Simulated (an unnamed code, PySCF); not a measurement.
C6H5FO

C6H5FO (SMILES Oc1ccccc1F) has 13 atoms, and is taken here as neutral and with spin multiplicity 1.

Neighbour distances include: C–F 1.35 Å, C–O 1.35 Å, C–C 1.38 to 1.39 Å, O–H 0.96 Å. Single points, run with the unnamed code. Settings: def2-TZVPP. Each run used 4 threads of an Intel Xeon 6975P-C (Granite Rapids).

Method     Energy (hartree)  Wall time  Notes
LDA        −403.59155        1.4 s
PBE-D4     −406.41819        2.1 s
r²SCAN-D4  −406.66689        3.6 s
B3LYP-D4   −406.89679        2.9 s
PBE0-D4    −406.43303        2.5 s
ωB97M-V    −406.73941        7.2 s
B2PLYP     −406.56807        6.7 s      8 frozen orbitals

At the same numerical settings on the same kind of machine, r²SCAN-D4 took about 1.7 times as long as PBE-D4, ωB97M-V about 3.4 times and B2PLYP about 3.1 times.

Another geometry was used too. Neighbour distances include: C–F 1.34 Å, C–O 1.35 Å, C–C 1.39 to 1.41 Å, O–H 0.97 Å. Single points, run with the unnamed code. Each run used 4 threads of an Arm Neoverse V2.

Method   Basis                     Energy (hartree)  Correlation energy (hartree)  Wall time  Notes
MP2      def2-TZVPP                −405.98882        −1.42168                      7.5 s      8 frozen orbitals
CCSD(T)  def2-SVP (137 functions)  −405.31878        −1.22132                      24 s       8 frozen orbitals

No ratio is drawn from the two times, since the runs differ in settings.

Neighbour distances include: C–F 1.35 Å, C–O 1.35 Å, C–C 1.38 to 1.39 Å, O–H 0.96 Å. NMR calculations, run with PySCF 2.14.0 (with in-house routines). Settings: pcSseg-2 (358 functions); density fitting. Each run used 1 thread of an Arm Neoverse V1.

Method  Mean C shielding (ppm)  Mean H shielding (ppm)  HOMO–LUMO gap (eV)
KT3     55.8                    25.06                   4.47
B97-2   49.8                    24.86                   6.07

The CCSD(T)/def2-SVP run was launched with:
    dft run input.yaml --threads 4 --pin off --max-ram 7830MiB --events-out events.jsonl --progress --plain --runs-dir runs

Each time is the wall time of a single run on a host shared with other jobs, which makes it rough. The unnamed code was a development build of December 2026, and later builds may differ in speed. Unless noted, its times include a search for a lower state from other starts. Results belong to these settings; their convergence is not shown here.
